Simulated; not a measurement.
Timings for BSi100C99: PBE and HSE06

The system is a supercell of composition BSi100C99 with a charge of −1 per cell. A run at the HSE06 level (200 atoms, 1×1×1 k mesh) finished in 4.2 min, on 8 threads of an Intel Xeon 6975P-C (Granite Rapids). Every run below took under five minutes.

Starting cell: 200 atoms, edges of 15.395, 15.395 and 10.082 Å, angles of 90°, 90° and 120°, 10.35 Å³ per atom. Relaxation of the atoms, run with an electronic-structure code. Further output: field gradients. Settings: plane waves to 450 eV with PAW (an earlier set); a 1×1×1 k mesh; no spin polarisation. PBE took 44 s on 8 threads of an Intel Xeon 6975P-C (Granite Rapids). Result: gap 2.29 eV.

Cell: 200 atoms, edges of 15.395, 15.395 and 10.082 Å, angles of 90°, 90° and 120°, 10.35 Å³ per atom. Its atoms' positions may differ from those above. Single point with forces and field gradients, run with an electronic-structure code. Settings: plane waves to 450 eV with PAW (an earlier set); a 1×1×1 k mesh; no spin polarisation. HSE06 took 4.2 min on 8 threads of an Intel Xeon 6975P-C (Granite Rapids). Result: gap 2.68 eV, largest force 2.337 eV/Å.

The forces show that the atoms are well away from equilibrium.

The HSE06 run was launched with:
    dft run input.yaml --threads 8 --pin off --max-ram 22528MiB --backend cpu --events-out ev --progress --plain --runs-dir out

Each time is the wall time of a single run on a shared host, where other jobs can slow it. The program was a development build of December 2026, and later builds may differ in speed. Gaps lie between the cell's highest filled and lowest empty level on the k mesh. The results hold for the settings shown, and need not be converged.
